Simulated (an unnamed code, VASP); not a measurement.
# Timings for YW2: PBE and HSE06

The system is a crystal of composition YW2. A run at the HSE06 level (6 atoms, 2×2×2 k mesh) needed 10 min in VASP, with 1 MPI rank on an Intel Xeon Platinum 8488C (Sapphire Rapids).

Cell: 6 atoms, space group Fd-3m, edges of 5.476 Å, angles of 60°, 19.35 Å³ per atom. Single point, run with VASP 6.6.1. Settings: plane waves to 400 eV with PAW (W_sv, Y_sv); a 2×2×2 k mesh; no spin polarisation. HSE06 took 10 min with 1 MPI rank on an Intel Xeon Platinum 8488C (Sapphire Rapids). Result: no gap, pressure 3.5 GPa.

The time of HSE06 includes a first step with PBE, which took 13 s.

Starting cell: 6 atoms, space group Fd-3m, edges of 5.557 Å, angles of 60°, 20.22 Å³ per atom. Relaxation of cell and atoms, computed with the unnamed code. Settings: plane waves to 420 eV with PAW; a 7×7×7 k mesh; no spin polarisation; PBE. Result: relaxed volume 20.10 Å³/atom, no gap.

Each step of the HSE06 run was launched with `mpirun -np 1 vasp_std > vasp.out`.

Times are wall-clock times, each measured once on a shared host, where other jobs can slow it. The 2×2×2 mesh is coarse, and a denser one would cost more. Results belong to these settings; their convergence is not shown here.
